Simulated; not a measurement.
# WTe2: results and run times by method

The system is a sheet of composition WTe2. A run at the HSE06 level (3 atoms, 6×6×1 k mesh) needed 28 s, on 2 threads of an Intel Xeon 6975P-C (Granite Rapids). Every run below took under a minute.

Cell: 3 atoms, edges of 3.450, 3.450 and 19.648 Å, angles of 90°, 90° and 120°. Single points, run with an electronic-structure code. Settings: plane waves to 420 eV with PAW (an earlier set); no spin polarisation. Each run used 2 threads of an Intel Xeon 6975P-C (Granite Rapids).
- PBEsol (12×12×1 mesh; also forces): 3.8 s; gap 1.32 eV, largest force 0.085 eV/Å
- HSE06 (6×6×1 mesh; also fields on a grid): 28 s; gap 1.76 eV
- PBE0 (6×6×1 mesh; also fields on a grid): 30 s; gap 2.41 eV

No ratio to PBEsol is drawn for HSE06 or PBE0, since the runs differ in settings.

The HSE06 run was launched with `dft run input.yaml --threads 2 --pin off --max-ram 5120MiB --backend cpu --events-out ev --progress --plain --runs-dir out`.

Each time is the wall time of a single run on a host shared with other jobs, which makes it rough. The times of the program are those of a development build of December 2026. Gaps are read on the k mesh, which can miss the band edges. Results belong to these settings; their convergence is not shown here.
